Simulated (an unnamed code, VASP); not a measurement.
# YAgS2 at 2 levels of theory: results, times and hardware

The system is a crystal of composition YAgS2. A relaxation of cell and atoms at the r²SCAN+rVV10 level (8 atoms, 6×6×6 k mesh) needed 1.7 min in the unnamed code, on 2 threads of an AMD EPYC 7R13 (Zen 3).

Starting cell: 8 atoms, space group I-42d, edges of 7.505 Å, angles of 135.7°, 135.7° and 64.5°, 25.46 Å³ per atom. Relaxation of cell and atoms, computed with the unnamed code. Settings: plane waves to 500 eV with PAW; a 6×6×6 k mesh; no spin polarisation. r²SCAN+rVV10 took 1.7 min on 2 threads of an AMD EPYC 7R13 (Zen 3). Result: relaxed volume 26.19 Å³/atom, gap 2.34 eV.

The cell is the same as at the start above. Single point with forces, stress and fields on a grid, run with VASP 6.6.1. Settings: plane waves to 500 eV with PAW (Ag, S, Y_sv); a 6×6×6 k mesh; no spin polarisation. PBEsol result: gap 1.96 eV, pressure 0.0 GPa.

The r²SCAN+rVV10 run was launched with `dft run input.yaml --threads 2 --pin off --max-ram 20275MiB --backend cpu --events-out ev --progress --plain --runs-dir out`.

Times are wall-clock times, each measured once on a host shared with other jobs, which makes it rough. The times of the unnamed code are those of a development build of December 2026. Gaps are read on the k mesh, which can miss the band edges. The results hold for the settings shown, and need not be converged.
